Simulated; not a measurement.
C3H4AlGa at 2 levels of theory: results, times and hardware

C3H4AlGa has 9 atoms, and is taken here as neutral and with spin multiplicity 1. A run at the r²SCAN-D4/def2-SVP level (112 basis functions) needed 7.0 s, on 2 threads of an Intel Xeon at 2.5 GHz (Skylake/Cascade Lake). Every run below took under a minute.

Neighbour distances include: Ga–C 2.16 Å, Al–C 1.96 to 1.97 Å, C–C 1.21 Å, Al–H 1.56 Å. Single points, computed with an electronic-structure code. Hardware for each run: 2 threads of an Intel Xeon at 2.5 GHz (Skylake/Cascade Lake).

Method     Basis                     Energy (hartree)  Wall time  Notes
r²SCAN-D4  def2-SVP (112 functions)  −2283.40749       7.0 s      no search from other starts
HF         STO-3G (46 functions)     −2254.29204       13 s

No cost ratio is given, since the runs differ in settings. A busy host probably lengthened the run of HF/STO-3G.

The r²SCAN-D4/def2-SVP run was launched with:
    dft run input.yaml --threads 2 --pin off --max-ram 4350MiB --events-out events.jsonl --progress --plain --runs-dir runs

Times are wall-clock times, each measured once on a shared host, where other jobs can slow it. The program was a development build of December 2026, and later builds may differ in speed. Unless noted, its times include a search for a lower state from other starts. The results hold for the settings shown, and need not be converged.
